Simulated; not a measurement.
# What PBE and r²SCAN cost for Pt36CO

The system is a slab of composition Pt36CO. A run at the r²SCAN level (38 atoms, 4×4×1 k mesh) needed 9.6 s, on one NVIDIA H100 GPU and 4 threads of an AMD EPYC 7R13 (Zen 3). Every run below took under ten seconds.

Cell: 38 atoms, edges of 8.316, 8.316 and 23.290 Å, angles of 90°, 90° and 60°. Single points with forces, run with an electronic-structure code. Settings: a 4×4×1 k mesh; no spin polarisation. Hardware for each run: one NVIDIA H100 GPU and 4 threads of an AMD EPYC 7R13 (Zen 3).
- LDA (plane waves to 420 eV with PAW): 5.1 s; no gap, largest force 1.057 eV/Å
- PBE (plane waves to 420 eV with PAW): 5.0 s; no gap, largest force 0.711 eV/Å
- r²SCAN (plane waves to 500 eV with PAW): 9.6 s; no gap, largest force 0.995 eV/Å

No ratio to PBE is drawn for r²SCAN, since the runs differ in settings. The forces show that the atoms are well away from equilibrium.

Each time is the wall time of a single run on a shared host, where other jobs can slow it. Other jobs may have used the GPU too. The times of the program are those of a development build of December 2026. The results hold for the settings shown, and need not be converged.
